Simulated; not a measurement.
# C2H4Sn at 3 levels of theory: results, times and hardware

C2H4Sn (SMILES [CH2]1[CH2][Sn]1) has 7 atoms, and is taken here as neutral and with spin multiplicity 1. A run at the CCSD(T)/def2-TZVP level (136 basis functions) took 28 s, on 1 thread of an Intel Xeon Platinum 8223CL (Skylake/Cascade Lake).

Neighbour distances: Sn–C 2.25 Å, C–C 1.48 Å, C–H 1.10 Å. Single points, run with an electronic-structure code. Settings: core potential. Each run used 1 thread of an Intel Xeon Platinum 8223CL (Skylake/Cascade Lake).

| Method | Basis | Energy (hartree) | Correlation energy (hartree) | HOMO–LUMO gap (eV) | Dipole (D) | Wall time | Notes |
| --- | --- | --- | --- | --- | --- | --- | --- |
| PBE0 | def2-TZVPD (166 functions) | −292.80582 | – | 2.67 | 0.31 | 5.7 s | also forces |
| CCSD(T) | def2-TZVP (136 functions) | −292.06776 | −0.68553 | – | – | 28 s | 6 frozen orbitals |

No ratio is drawn from the two times, since the runs differ in settings.

Another geometry was used too. Neighbour distances: Sn–C 2.23 Å, C–C 1.50 Å, C–H 1.08 Å. Single point, computed with an electronic-structure code. Settings: def2-SVP (74 functions); no search from other starts; core potential. r²SCAN-D4 took 1.6 s on 1 thread of an Intel Xeon Platinum 8223CL (Skylake/Cascade Lake). Result: energy −292.82934 hartree.

The CCSD(T)/def2-TZVP run was launched with `dft run input.yaml --threads 1 --pin off --max-ram 2610MiB --events-out events.jsonl --progress --plain --runs-dir runs`.

Each time is the wall time of a single run on a host shared with other jobs, which makes it rough. The program was a development build of December 2026, and later builds may differ in speed. Unless noted, its times include a search for a lower state from other starts. Results belong to these settings; their convergence is not shown here.
